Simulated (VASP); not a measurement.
# The cost of calculations on Na3SmF

The system is a crystal of composition Na3SmF. A run at the r²SCAN level (5 atoms, 10×10×4 k mesh) needed 28 min in VASP, with 1 MPI rank on an AMD EPYC (Zen 3).

Starting cell: 5 atoms, space group P4mm, edges of 3.865, 3.865 and 10.189 Å, angles of 90°, 30.44 Å³ per atom. Relaxation of cell and atoms, computed with VASP 6.6.1. Settings: plane waves to 600 eV with PAW (F, Na_pv, Sm_3); a 10×10×4 k mesh; no spin polarisation. PBE took 23 min with 1 MPI rank on an AMD EPYC (Zen 3). Result: relaxed volume 30.79 Å³/atom, no gap.

Another cell: 5 atoms, space group P4mm, edges of 3.870, 3.870 and 10.253 Å, angles of 90°, 30.70 Å³ per atom. Single point with forces and stress, computed with VASP 6.6.1. Settings: plane waves to 660 eV with PAW (F, Na_pv, Sm_3); a 10×10×4 k mesh; no spin polarisation. r²SCAN took 28 min with 1 MPI rank on an AMD EPYC (Zen 3). Result: no gap, pressure −0.6 GPa, largest force 0.200 eV/Å.

The time of r²SCAN includes a first step with PBE, which took 5.0 min.

Each step of the r²SCAN run was launched with `mpirun -np 1 vasp_std > vasp.out`.

Each time is the wall time of a single run on a shared host, where other jobs can slow it. Results belong to these settings; their convergence is not shown here.
